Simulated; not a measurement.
How long does r²SCAN take for ScAl2Si2?

The system is a crystal of composition ScAl2Si2. A relaxation of cell and atoms at the r²SCAN level (5 atoms, 6×6×4 k mesh) needed 35 s, on 1 thread of an Arm Neoverse V1. Every run below took under a minute.

Starting cell: 5 atoms, space group P-3m1, edges of 4.073, 4.073 and 6.407 Å, angles of 90°, 90° and 120°, 18.41 Å³ per atom. Relaxation of cell and atoms, run with an electronic-structure code. Settings: plane waves to 500 eV with PAW; a 6×6×4 k mesh; no spin polarisation. r²SCAN took 35 s on 1 thread of an Arm Neoverse V1. Result: relaxed volume 18.51 Å³/atom, no gap.

Starting cell: 5 atoms, space group P-3m1, edges of 4.116, 4.116 and 6.187 Å, angles of 90°, 90° and 120°, 18.16 Å³ per atom. Relaxation of cell and atoms, computed with an electronic-structure code. Settings: plane waves to 420 eV with PAW; a 12×12×6 k mesh; no spin polarisation. PBEsol took 27 s on 1 thread of an Arm Neoverse V2. Result: relaxed volume 18.12 Å³/atom, no gap.

The r²SCAN run was launched with:
    dft run input.yaml --threads 1 --pin off --max-ram 2560MiB --backend cpu --events-out ev --progress --plain --runs-dir out

Times are wall-clock times, each measured once on a shared host, where other jobs can slow it. The times of the program are those of a development build of December 2026. Results belong to these settings; their convergence is not shown here.
